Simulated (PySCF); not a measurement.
# How long does PBE0 take for C4H6F2O?

C4H6F2O (SMILES FCC1(F)CCO1) has 13 atoms, and is taken here as neutral and with spin multiplicity 1. An NMR calculation at the PBE0/aug-pcSseg-1 level (236 basis functions) finished in 27 s in PySCF, on 1 thread of an Arm Neoverse V1. Every run below took under a minute.

Neighbour distances: C–F 1.37 to 1.38 Å, C–O 1.40 to 1.44 Å, C–C 1.53 Å, C–H 1.09 Å. NMR calculations, computed with PySCF 2.14.0 (with in-house routines). Settings: density fitting. Hardware for each run: 1 thread of an Arm Neoverse V1.

| Method | Basis | Mean C shielding (ppm) | Mean H shielding (ppm) | HOMO–LUMO gap (eV) | Wall time | Notes |
| --- | --- | --- | --- | --- | --- | --- |
| BHandHLYP | Sadlej pVTZ (222 functions) | 120.1 | 27.90 | 10.24 | 27 s | continuum solvent, benzene |
| PBE0 | aug-pcSseg-1 (236 functions) | 108.7 | 27.39 | 8.41 | 27 s | continuum solvent, tetrahydrofuran |

No ratio is drawn from the two times, since the runs differ in settings.

Times are wall-clock times, each measured once on a shared host, where other jobs can slow it. The results hold for the settings shown, and need not be converged.
